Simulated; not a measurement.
TiSiH3OF3 at 3 levels of theory: results, times and hardware

TiSiH3OF3 has 9 atoms, and is taken here as neutral and with spin multiplicity 1. A geometry optimisation at the PBE0-D4/def2-SVP level (120 basis functions) finished in 74 s, on 2 threads of an Arm Neoverse V2. Every run below took under five minutes.

Neighbour distances at the start include: Ti–Si 3.20 Å, Ti–F 1.83 Å, Ti–O 1.92 Å, Si–O 1.68 Å. Geometry optimisations, run with an electronic-structure code. Settings: def2-SVP (120 functions).

Method   Energy (hartree)  Dipole (D)  Wall time  Hardware
PBE      −1514.62032       2.20        8.6 s      4 threads, AMD EPYC 9R45 (Zen 5)
PBE0-D4  −1514.64727       2.39        74 s       2 threads, Arm Neoverse V2

No ratio is drawn from the two times, since the runs differ in hardware.

Neighbour distances at the start include: Ti–Si 3.24 Å, Ti–F 1.71 Å, Ti–O 1.69 Å, Si–O 1.63 Å. Geometry optimisation, run with an electronic-structure code. Settings: def2-SVP (120 functions); no search from other starts. r²SCAN-D4 took 31 s on 4 threads of an Intel Xeon Platinum 8175M (Skylake). Result: energy −1515.14390 hartree, HOMO–LUMO gap 5.19 eV, dipole 2.24 D.

The PBE0-D4 run was launched with:
    dft run input.yaml --threads 2 --pin off --max-ram 3072MiB --backend cpu --events-out ev --progress --plain --runs-dir out

Times are wall-clock times, each measured once on a host shared with other jobs, which makes it rough. The times of the program are those of a development build of December 2026. Unless noted, its times include a search for a lower state from other starts. Results belong to these settings; their convergence is not shown here.
